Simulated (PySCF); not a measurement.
What LDA and PBE0 cost for C4H14BN

C4H14BN (SMILES [BH3-][NH+](C)CCC) has 20 atoms, and is taken here as neutral and with spin multiplicity 1. A TDDFT calculation at the PBE0/def2-SVPD level (232 basis functions) took 38 s in PySCF, on 1 thread of an Arm Neoverse V2. Every run below took under a minute.

Neighbour distances include: C–N 1.46 Å, B–N 1.65 Å, C–C 1.52 to 1.53 Å, N–H 1.02 Å. TDDFT calculations with polarisability, run with PySCF 2.14.0 (with in-house routines). Settings: density fitting. Each run used 1 thread of an Arm Neoverse V2.

Method  Basis                      Lowest singlet excitation (eV)  HOMO–LUMO gap (eV)  Wall time  Notes
LDA     6-31++G** (192 functions)  5.34                            5.33                21 s       1 singlet and 2 triplets
PBE0    def2-SVPD (232 functions)  6.86                            7.89                38 s       6 singlets and 2 triplets

No cost ratio is given, since the runs differ in settings.

Times are wall-clock times, each measured once on a host shared with other jobs, which makes it rough. Results belong to these settings; their convergence is not shown here.
